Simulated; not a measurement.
# How long does HSE06 take for CuGa35N36H?

The system is a supercell of composition CuGa35N36H. A run at the HSE06 level (73 atoms, 1×1×1 shifted k mesh) took 76 s, on one NVIDIA H100 GPU and 4 threads of an AMD EPYC 7R13 (Zen 3), building on an earlier run. Every run below took under five minutes.

Cell: 73 atoms, edges of 9.656, 9.656 and 10.487 Å, angles of 90°, 90° and 120°, 11.60 Å³ per atom. Single points with forces, run with an electronic-structure code. Settings: spin-polarised; total moment held. Hardware for each run: one NVIDIA H100 GPU and 4 threads of an AMD EPYC 7R13 (Zen 3).

| Method | Basis | k mesh | Gap (eV) | Largest force (eV/Å) | Net moment (μB) | Wall time | Notes |
| --- | --- | --- | --- | --- | --- | --- | --- |
| PBE | PAW (an earlier set), 420 eV | 2×2×2 shifted | 0.38 | 0.165 | 1.00 | 24 s | started from an earlier run; also populations, field gradients and analysis of states |
| r²SCAN | PAW (an earlier set), 500 eV | 2×2×2 shifted | 0.83 | 0.477 | 1.00 | 13 s |  |
| HSE06 | PAW (an earlier set), 420 eV | 1×1×1 shifted | 2.50 | 0.440 | 1.00 | 76 s | started from an earlier run; also populations, field gradients and analysis of states |

No ratio to PBE is drawn for r²SCAN or HSE06, since the runs differ in settings.

Each time is the wall time of a single run on a shared host, where other jobs can slow it. Other jobs may have used the GPU too. The times of the program are those of a development build of December 2026. With spin, its times can include a search for a lower state. Gaps lie between the cell's highest filled and lowest empty level on the k mesh. The 1×1×1 mesh is coarse, and a denser one would cost more. Results belong to these settings; their convergence is not shown here.
